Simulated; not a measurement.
# What PBE and r²SCAN cost for Ca3Tl2Se

The system is a crystal of composition Ca3Tl2Se. A run at the r²SCAN level (6 atoms, 8×6×4 k mesh) needed 67 s, on 1 thread of an Intel Xeon at 2.7 GHz. Every run below took under five minutes.

Starting cell: 6 atoms, space group Pmm2, edges of 4.528, 4.746 and 7.827 Å, angles of 90°, 28.03 Å³ per atom. Relaxation of cell and atoms, run with an electronic-structure code. Settings: plane waves to 420 eV with PAW; a 4×4×2 k mesh; no spin polarisation. PBE took 2.5 min on 1 thread of an Intel Xeon at 2.7 GHz. Result: relaxed volume 32.75 Å³/atom, no gap.

Another cell: 6 atoms, space group Pmm2, edges of 3.963, 4.952 and 9.005 Å, angles of 90°, 29.45 Å³ per atom. Single point with forces and stress, computed with an electronic-structure code. Settings: plane waves to 500 eV with PAW; an 8×6×4 k mesh; no spin polarisation. r²SCAN took 67 s on 1 thread of an Intel Xeon at 2.7 GHz. Result: no gap, pressure −1.0 GPa, largest force 0.207 eV/Å.

The r²SCAN run was launched with `dft run input.yaml --threads 1 --pin off --max-ram 2560MiB --backend cpu --events-out ev --progress --plain --runs-dir out`.

Each time is the wall time of a single run on a host shared with other jobs, which makes it rough. The times of the program are those of a development build of December 2026. The results hold for the settings shown, and need not be converged.
